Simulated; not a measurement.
How long does r²SCAN take for AlSb3N4?

The system is a crystal of composition AlSb3N4. A relaxation of cell and atoms at the r²SCAN level (8 atoms, 4×4×4 k mesh) needed 70 s, on 2 threads of an Intel Xeon at 2.5 GHz (Skylake/Cascade Lake). Every run below took under five minutes.

Starting cell: 8 atoms, space group P-43m, edges of 4.652 Å, angles of 90°, 12.58 Å³ per atom. Relaxation of cell and atoms, run with an electronic-structure code. Settings: plane waves to 500 eV with PAW; a 4×4×4 k mesh; no spin polarisation. r²SCAN took 70 s on 2 threads of an Intel Xeon at 2.5 GHz (Skylake/Cascade Lake). Result: relaxed volume 16.24 Å³/atom, no gap.

Starting cell: 8 atoms, space group P-43m, edges of 4.700 Å, angles of 90°, 12.98 Å³ per atom. Relaxation of cell and atoms, run with an electronic-structure code. Settings: plane waves to 420 eV with PAW; a 4×4×4 k mesh; no spin polarisation. PBE took 38 s on 2 threads of an Intel Xeon at 2.5 GHz (Skylake/Cascade Lake). Result: relaxed volume 16.69 Å³/atom, no gap.

The r²SCAN run was launched with:
    dft run input.yaml --threads 2 --pin off --max-ram 5120MiB --backend cpu --events-out ev --progress --plain --runs-dir out

Times are wall-clock times, each measured once on a host shared with other jobs, which makes it rough. The times of the program are those of a development build of December 2026. The results hold for the settings shown, and need not be converged.
